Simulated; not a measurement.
# Timings for CH5O3Y: HF and r²SCAN

CH5O3Y has 10 atoms, and is taken here as neutral and with spin multiplicity 1. A run at the r²SCAN-D4/def2-SVP level (112 basis functions) finished in 2.7 s, on 2 threads of an Arm Neoverse V2. Every run below took under ten seconds.

Neighbour distances include: Y–O 1.93 to 1.98 Å, Y–C 2.82 Å, C–O 1.41 Å, Y–H 2.53 to 2.55 Å. Single points, computed with an electronic-structure code. Each run used 2 threads of an Arm Neoverse V2.

| Method | Basis | Energy (hartree) | HOMO–LUMO gap (eV) | Wall time | Notes |
| --- | --- | --- | --- | --- | --- |
| r²SCAN-D4 | def2-SVP (112 functions) | −304.91832 | 4.34 | 2.7 s | no search from other starts; core potential |
| HF | STO-3G (52 functions) | −3559.44892 | – | 0.36 s |  |

No cost ratio is given, since the runs differ in settings.

The r²SCAN-D4/def2-SVP run was launched with `dft run input.yaml --threads 2 --pin off --max-ram 5220MiB --events-out events.jsonl --progress --plain --runs-dir runs`.

Times are wall-clock times, each measured once on a shared host, where other jobs can slow it. The times of the program are those of a development build of December 2026. Unless noted, its times include a search for a lower state from other starts. Results belong to these settings; their convergence is not shown here.
